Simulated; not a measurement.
CH5AlSSi: results and run times by method

CH5AlSSi (SMILES C[Si]([AlH2])=S) has 9 atoms, and is taken here as neutral and with spin multiplicity 1. A run at the r²SCAN-D4/def2-SVP level (93 basis functions) needed 5.1 s, on 2 threads of an Intel Xeon at 2.5 GHz (Skylake/Cascade Lake). Every run below took under ten seconds.

Neighbour distances include: Si–S 2.01 Å, Al–Si 2.44 Å, Si–C 1.93 Å, Al–H 1.56 to 1.57 Å. Single points, run with an electronic-structure code. Each run used 2 threads of an Intel Xeon at 2.5 GHz (Skylake/Cascade Lake).

Method     Basis                    Energy (hartree)  Wall time  Notes
r²SCAN-D4  def2-SVP (93 functions)  −970.79122        5.1 s      no search from other starts
HF         STO-3G (37 functions)    −958.05934        1.1 s

No ratio is drawn from the two times, since the runs differ in settings.

The r²SCAN-D4/def2-SVP run was launched with:
    dft run input.yaml --threads 2 --pin off --max-ram 4350MiB --events-out events.jsonl --progress --plain --runs-dir runs

Times are wall-clock times, each measured once on a host shared with other jobs, which makes it rough. The times of the program are those of a development build of December 2026. Unless noted, its times include a search for a lower state from other starts. The results hold for the settings shown, and need not be converged.
